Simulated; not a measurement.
# How long does CCSDT(Q) take for Ge2HF?

Ge2HF has 4 atoms, and is taken here with a charge of +1 and with spin multiplicity 2. A run at the CCSDT(Q)/cc-pVDZ level (73 basis functions) needed 18 s, on one NVIDIA H100 GPU and 2 threads of an AMD EPYC 7R13 (Zen 3). Every run below took under a minute.

Neighbour distances: Ge–Ge 2.39 Å, Ge–F 1.75 Å, Ge–H 1.56 Å. Single points, computed with an electronic-structure code. Settings: cc-pVDZ (73 functions); unrestricted.

| Method | Energy (hartree) | Correlation energy (hartree) | Wall time | Hardware | Notes |
| --- | --- | --- | --- | --- | --- |
| PBE | −4253.36258 | – | 9.0 s | 1 thread, AMD EPYC 7R13 (Zen 3) |  |
| r²SCAN | −4254.01149 | – | 15 s | 1 thread, AMD EPYC 7R13 (Zen 3) |  |
| HF | −4250.41459 | – | 11 s | 1 thread, AMD EPYC 7R13 (Zen 3) |  |
| B3LYP | −4254.17364 | – | 4.2 s | 1 thread, AMD EPYC 7R13 (Zen 3) |  |
| PBE0 | −4253.46033 | – | 5.5 s | 1 thread, AMD EPYC 7R13 (Zen 3) |  |
| ωB97M-V | −4253.82821 | – | 18 s | 1 thread, AMD EPYC 7R13 (Zen 3) |  |
| B2PLYP | −4253.17794 | – | 8.0 s | 1 thread, AMD EPYC 7R13 (Zen 3) | 29 frozen orbitals |
| RPA@PBE | −4250.89724 | −0.53872 | 14 s | 1 thread, AMD EPYC 7R13 (Zen 3) | 29 frozen orbitals |
| CCSD(T) | −4250.76700 | −0.35241 | 36 s | 1 thread, AMD EPYC 7R13 (Zen 3) | 29 frozen orbitals |
| CCSDT(Q) | −4250.76928 | −0.35468 | 18 s | 1 × NVIDIA H100 + 2 threads, AMD EPYC 7R13 (Zen 3) | 29 frozen orbitals |

No ratio to PBE is drawn for the higher levels, because of different hardware or searches for a lower state. CCSDT(Q) lies 2.28 millihartree below CCSD(T).

The CCSDT(Q) run was launched with `dft run in.yaml --threads 2 --pin off --events-out ev --progress --plain --max-ram 24576MiB --backend cuda --devices 0, --max-vram 18GiB`.

Each time is the wall time of a single run on a host shared with other jobs, which makes it rough. Other jobs may have used the GPU too. The times of the program are those of a development build of December 2026. Unless noted, its times include a search for a lower state from other starts. Results belong to these settings; their convergence is not shown here.
